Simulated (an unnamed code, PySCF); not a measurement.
# How long does CCSD(T) take for C4H2Cl2O2?

C4H2Cl2O2 (SMILES O=C(Cl)C=CC(=O)Cl) has 10 atoms, and is taken here as neutral and with spin multiplicity 1. A run at the CCSD(T)/def2-SVP level (130 basis functions) took 29 s in the unnamed code, on 2 threads of an Intel Xeon at 2.7 GHz.

Neighbour distances: C–Cl 1.79 Å, C–O 1.19 Å, C–C 1.34 to 1.49 Å, C–H 1.09 Å. Single points, run with the unnamed code. Each run used 2 threads of an Intel Xeon at 2.7 GHz.

| Method | Basis | Energy (hartree) | Correlation energy (hartree) | HOMO–LUMO gap (eV) | Wall time | Notes |
| --- | --- | --- | --- | --- | --- | --- |
| PBE0 | def2-SVPD (196 functions) | −1223.34088 | – | 5.35 | 8.7 s | also forces |
| MP2 | def2-TZVPP (298 functions) | −1222.93635 | −1.45240 | – | 18 s | 16 frozen orbitals |
| CCSD(T) | def2-SVP (130 functions) | −1222.03779 | −1.22686 | – | 29 s | 16 frozen orbitals |

No ratio to PBE0/def2-SVPD is drawn for MP2/def2-TZVPP or CCSD(T)/def2-SVP, since the runs differ in settings.

Another geometry was used too. Neighbour distances: C–Cl 1.76 Å, C–O 1.19 Å, C–C 1.34 to 1.47 Å, C–H 1.08 Å. NMR calculations, computed with PySCF 2.14.0 (with in-house routines). Settings: pcSseg-1 (160 functions); density fitting. Hardware for each run: 1 thread of an Arm Neoverse V1.

| Method | Mean C shielding (ppm) | Mean H shielding (ppm) | HOMO–LUMO gap (eV) | Notes |
| --- | --- | --- | --- | --- |
| HCTH407 | 26.5 | 24.66 | 3.13 | continuum solvent, acetone |
| PBE0 | 25.7 | 24.76 | 5.31 | also field gradients and fields on a grid |

Neighbour distances: C–Cl 1.76 Å, C–O 1.19 Å, C–C 1.34 to 1.47 Å, C–H 1.08 Å. Single point, run with the unnamed code. Settings: def2-SVP (130 functions); no search from other starts. r²SCAN-D4 took 2.1 s on 2 threads of an Intel Xeon at 2.7 GHz. Result: energy −1223.73496 hartree.

The CCSD(T)/def2-SVP run was launched with `dft run input.yaml --threads 2 --pin off --max-ram 4350MiB --events-out events.jsonl --progress --plain --runs-dir runs`.

Times are wall-clock times, each measured once on a shared host, where other jobs can slow it. The times of the unnamed code are those of a development build of December 2026. Unless noted, its times include a search for a lower state from other starts. Results belong to these settings; their convergence is not shown here.
